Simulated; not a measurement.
# The cost of calculations on CH9N2O

CH9N2O (SMILES C[OH2+].NN) has 13 atoms, and is taken here with a charge of +1 and with spin multiplicity 1. A run at the RPA@PBE/def2-SVPD level (155 basis functions) finished in 30 s, on 1 thread of an Intel Xeon at 2.5 GHz (Skylake/Cascade Lake). Every run below took under a minute.

Neighbour distances include: N–N 1.42 Å, C–O 1.50 Å, O–H 0.97 Å, N–H 1.01 Å. No bond of normal length joins N2H4 and CH5O, which come within 1.96 Å. Single points, run with an electronic-structure code. Settings: def2-SVPD (155 functions). Hardware for each run: 1 thread of an Intel Xeon at 2.5 GHz (Skylake/Cascade Lake).

| Method | Energy (hartree) | Correlation energy (hartree) | Wall time | Notes |
| --- | --- | --- | --- | --- |
| BHLYP | −227.61604 | – | 9.6 s |  |
| HSE06 | −227.48299 | – | 8.4 s |  |
| ωB97M-V | −227.63979 | – | 25 s |  |
| RPA@PBE | −227.51788 | −1.16642 | 30 s | 4 frozen orbitals |

No ratio to BHLYP is drawn for RPA@PBE, because of searches for a lower state.

The RPA@PBE run was launched with `dft run run.yaml --threads 1 --pin off --max-ram 2610MiB --events-out events.jsonl --progress --plain --runs-dir runs`.

Times are wall-clock times, each measured once on a shared host, where other jobs can slow it. The program was a development build of December 2026, and later builds may differ in speed. Unless noted, its times include a search for a lower state from other starts. Results belong to these settings; their convergence is not shown here.
